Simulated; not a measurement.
# Timings for SnSi2H3OBr: HF and r²SCAN

SnSi2H3OBr has 8 atoms, and is taken here as neutral and with spin multiplicity 1. A run at the r²SCAN-D4/def2-SVP level (123 basis functions) needed 2.7 s, on 2 threads of an Intel Xeon Platinum 8259CL (Cascade Lake). Every run below took under ten seconds.

Neighbour distances include: Sn–Br 2.51 Å, Sn–O 2.31 Å, Si–Si 2.28 Å, Si–O 1.55 Å. No bond of normal length joins SnSi2H2OBr and H, which come within 2.28 Å. Single points, computed with an electronic-structure code. Each one ran with 2 threads of an Intel Xeon Platinum 8259CL (Cascade Lake).

| Method | Basis | Energy (hartree) | HOMO–LUMO gap (eV) | Wall time | Notes |
| --- | --- | --- | --- | --- | --- |
| r²SCAN-D4 | def2-SVP (123 functions) | −3443.89543 | 1.89 | 2.7 s | no search from other starts; core potential |
| HF | STO-3G (71 functions) | −9154.63528 | – | 1.5 s |  |

No ratio is drawn from the two times, since the runs differ in settings.

The r²SCAN-D4/def2-SVP run was launched with `dft run input.yaml --threads 2 --pin off --max-ram 4350MiB --events-out events.jsonl --progress --plain --runs-dir runs`.

Each time is the wall time of a single run on a shared host, where other jobs can slow it. The program was a development build of December 2026, and later builds may differ in speed. Unless noted, its times include a search for a lower state from other starts. The results hold for the settings shown, and need not be converged.
